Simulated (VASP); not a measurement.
# What PBE and r²SCAN cost for ZnIn2S4

The system is a crystal of composition ZnIn2S4. A run at the r²SCAN level (14 atoms, 8×8×1 k mesh) finished in 34 min in VASP, with 1 MPI rank on an Intel Xeon Platinum 8488C (Sapphire Rapids).

Cell: 14 atoms, space group P-3m1, edges of 3.929, 3.929 and 28.207 Å, angles of 90°, 90° and 120°, 26.94 Å³ per atom. Single points with forces, stress and field gradients, run with VASP 6.6.1. Settings: plane waves to 520 eV with PAW (In_d, S, Zn); an 8×8×1 k mesh; no spin polarisation. Each run used 1 MPI rank on an Intel Xeon Platinum 8488C (Sapphire Rapids).

| Method | Gap (eV) | Pressure (GPa) | Largest force (eV/Å) | Wall time |
| --- | --- | --- | --- | --- |
| PBE | 0.39 | −0.1 | 0.016 | 7.4 min |
| r²SCAN | 0.62 | −1.8 | 0.233 | 34 min |

No cost ratio is given, because of possibly different loads on the hosts. From PBE to r²SCAN the gap goes from 0.39 to 0.62 eV. The time of r²SCAN includes a first step with PBE, which took 4.2 min. A busy host probably lengthened the run of PBE.

Each step of the r²SCAN run was launched with `mpirun -np 1 vasp_std > vasp.out`.

Each time is the wall time of a single run on a shared host, where other jobs can slow it. Gaps are read on the k mesh, which can miss the band edges. Results belong to these settings; their convergence is not shown here.
